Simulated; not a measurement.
How long does RPA@PBE take for Ga11N10H28?

Ga11N10H28 has 49 atoms, and is taken here with a charge of −1 and with spin multiplicity 1. A run at the RPA@PBE/def2-SVP level (632 basis functions) took 14 s, on one NVIDIA H100 GPU and 4 threads of an AMD EPYC 7R13 (Zen 3), building on an earlier run. Every run below took under a minute.

Neighbour distances: Ga–N 1.92 to 2.08 Å, Ga–H 1.58 to 1.61 Å, N–H 1.03 to 1.04 Å. Single points, computed with an electronic-structure code. Hardware for each run: one NVIDIA H100 GPU and 4 threads of an AMD EPYC 7R13 (Zen 3).

Method     Basis                       Energy (hartree)  Correlation energy (hartree)  HOMO–LUMO gap (eV)  Wall time  Notes
PBE-D4     def2-SVP (632 functions)    −21731.57532      –                             4.57                4.2 s      no search from other starts; density fitting; started from an earlier run
r²SCAN-D4  def2-TZVP (1006 functions)  −21738.39923      –                             4.94                9.0 s      no search from other starts; density fitting; started from an earlier run; also forces
HF         6-31G (443 functions)       −21713.57745      –                             11.64               2.8 s      no search from other starts; density fitting
B3LYP-D4   6-31G (443 functions)       −21735.49681      –                             5.73                4.3 s      no search from other starts; density fitting
PBE0       def2-SVPD (842 functions)   −21732.00889      –                             –                   7.0 s      density fitting
MP2        def2-SVP (632 functions)    −21718.31727      −4.23326                      –                   11 s       109 frozen orbitals; no search from other starts; started from an earlier run
RPA@PBE    def2-SVP (632 functions)    −21720.02806      −6.34335                      –                   14 s       109 frozen orbitals; no search from other starts; started from an earlier run

No ratio to PBE-D4/def2-SVP is drawn for the higher levels, since the runs differ in settings.

The RPA@PBE/def2-SVP run was launched with:
    dft run in.yaml --threads 4 --pin off --events-out ev --progress --plain --max-ram 46080MiB --backend cuda --devices 0, --max-vram 37GiB

Times are wall-clock times, each measured once on a host shared with other jobs, which makes it rough. Other jobs may have used the GPU too. The program was a development build of December 2026, and later builds may differ in speed. Unless noted, its times include a search for a lower state from other starts. Results belong to these settings; their convergence is not shown here.
